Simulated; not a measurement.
# What HF and r²SCAN cost for CHAlB

CHAlB (SMILES B#[C][AlH+]) has 4 atoms, and is taken here with a charge of +1 and with spin multiplicity 1. A run at the r²SCAN-D4/def2-SVP level (51 basis functions) needed 0.94 s, on 1 thread of an Arm Neoverse V2.

Neighbour distances: Al–C 1.87 Å, B–C 1.32 Å, Al–H 1.55 Å. Single points, computed with an electronic-structure code. Each run used 1 thread of an Arm Neoverse V2.

| Method | Basis | Energy (hartree) | Wall time | Notes |
| --- | --- | --- | --- | --- |
| r²SCAN-D4 | def2-SVP (51 functions) | −305.24594 | 0.94 s | no search from other starts |
| HF | STO-3G (20 functions) | −300.90825 | 0.08 s |  |

No cost ratio is given, since the runs differ in settings.

The r²SCAN-D4/def2-SVP run was launched with `dft run input.yaml --threads 1 --pin off --max-ram 2610MiB --events-out events.jsonl --progress --plain --runs-dir runs`.

Times are wall-clock times, each measured once on a host shared with other jobs, which makes it rough. The times of the program are those of a development build of December 2026. Unless noted, its times include a search for a lower state from other starts. Results belong to these settings; their convergence is not shown here.
